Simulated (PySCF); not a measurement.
# C6H12BNO: results and run times by method

C6H12BNO (SMILES C[O+](C)[BH-](C#N)C1CC1) has 21 atoms, and is taken here as neutral and with spin multiplicity 1. An NMR calculation at the PBE0/pcSseg-1 level (213 basis functions) finished in 38 s in PySCF, on 1 thread of an Arm Neoverse V2. Every run below took under a minute.

Neighbour distances include: C–O 1.42 to 1.43 Å, B–O 1.65 Å, C–N 1.16 Å, C–C 1.49 to 1.51 Å. NMR calculations, computed with PySCF 2.14.0 (with in-house routines). Settings: pcSseg-1 (213 functions); density fitting. Each run used 1 thread of an Arm Neoverse V2.

| Method | Mean C shielding (ppm) | Mean H shielding (ppm) | HOMO–LUMO gap (eV) | Wall time | Notes |
| --- | --- | --- | --- | --- | --- |
| PBE | 134.5 | 29.05 | 5.82 | 51 s |  |
| PBE0 | 139.5 | 29.17 | 8.19 | 38 s | also field gradients |

No ratio is drawn from the two times, since the runs differ in settings.

Each time is the wall time of a single run on a shared host, where other jobs can slow it. Results belong to these settings; their convergence is not shown here.
